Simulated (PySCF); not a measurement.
C3H4BBr at 5 levels of theory: results, times and hardware

C3H4BBr (SMILES CC#CBBr) has 9 atoms, and is taken here as neutral and with spin multiplicity 1. An NMR calculation at the B3LYP/pcSseg-2 level (263 basis functions) took 31 s in PySCF, on 1 thread of an Arm Neoverse V1. Every run below took under a minute.

Neighbour distances include: B–Br 1.91 Å, C–C 1.22 to 1.45 Å, B–C 1.50 Å, C–H 1.10 Å. NMR calculations, computed with PySCF 2.14.0 (with in-house routines). Settings: pcSseg-2 (263 functions); density fitting. Hardware for each run: 1 thread of an Arm Neoverse V1.

Method  Mean C shielding (ppm)  Mean H shielding (ppm)  HOMO–LUMO gap (eV)  Wall time
KT3     103.8                   27.94                   3.75                38 s
PBE     94.7                    27.73                   3.65                39 s
B3LYP   96.6                    28.01                   5.29                31 s
B97-2   102.3                   28.01                   5.45                30 s
PBE0    100.7                   27.87                   5.69                30 s

With matching settings and hardware, PBE0 took about 0.79 times as long as PBE. A ratio under one can come from fewer iterations or a quieter host.

Each time is the wall time of a single run on a host shared with other jobs, which makes it rough. Results belong to these settings; their convergence is not shown here.
